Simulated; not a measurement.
# What PBE and r²SCAN cost for PtAl

The system is a crystal of composition PtAl. A relaxation of cell and atoms at the r²SCAN level (8 atoms, 8×8×8 k mesh) needed 4.5 min, on 2 threads of an AMD EPYC (Zen 3).

Starting cell: 8 atoms, space group P2_13, edges of 4.916 Å, angles of 90°, 14.85 Å³ per atom. Relaxations of cell and atoms, run with an electronic-structure code. Settings: an 8×8×8 k mesh; no spin polarisation. Each one ran with 2 threads of an AMD EPYC (Zen 3).
- PBE-D3(BJ) (plane waves to 420 eV with PAW): 2.6 min; relaxed volume 14.36 Å³/atom, no gap
- PBEsol (plane waves to 420 eV with PAW): 2.8 min; relaxed volume 14.43 Å³/atom, no gap
- r²SCAN (plane waves to 500 eV with PAW): 4.5 min; relaxed volume 14.51 Å³/atom, no gap

No ratio to PBE-D3(BJ) is drawn for r²SCAN, since the runs differ in settings.

The r²SCAN run was launched with `dft run input.yaml --threads 2 --pin off --max-ram 5120MiB --backend cpu --events-out ev --progress --plain --runs-dir out`.

Times are wall-clock times, each measured once on a shared host, where other jobs can slow it. The program was a development build of December 2026, and later builds may differ in speed. Results belong to these settings; their convergence is not shown here.
